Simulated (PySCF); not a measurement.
Timings for C15H14O5: PBE, B3LYP and more

C15H14O5 (SMILES O=C(CCc1ccc(O)cc1)c1c(O)cc(O)cc1O) has 34 atoms, and is taken here as neutral and with spin multiplicity 1. An NMR calculation at the B3LYP/pcSseg-1 level (410 basis functions) took 5.9 min in PySCF, on 1 thread of an AMD EPYC 9R14 (Zen 4). Every run below took under ten minutes.

Neighbour distances: C–O 1.23 to 1.36 Å, C–C 1.38 to 1.53 Å, O–H 0.96 to 1.00 Å, C–H 1.08 to 1.09 Å. NMR calculations, computed with PySCF 2.14.0 (with in-house routines). Settings: pcSseg-1 (410 functions); density fitting. Hardware for each run: 1 thread of an AMD EPYC 9R14 (Zen 4).

Method  Mean C shielding (ppm)  Mean H shielding (ppm)  HOMO–LUMO gap (eV)  Wall time
PBE     56.5                    26.00                   3.05                7.6 min
B3LYP   52.7                    26.17                   4.52                5.9 min
PBE0    58.8                    25.98                   4.92                6.2 min

No ratio to PBE is drawn for B3LYP or PBE0, because of possibly different loads on the hosts. A busy host probably lengthened the runs of PBE, B3LYP and PBE0.

Each time is the wall time of a single run on a host shared with other jobs, which makes it rough. Results belong to these settings; their convergence is not shown here.
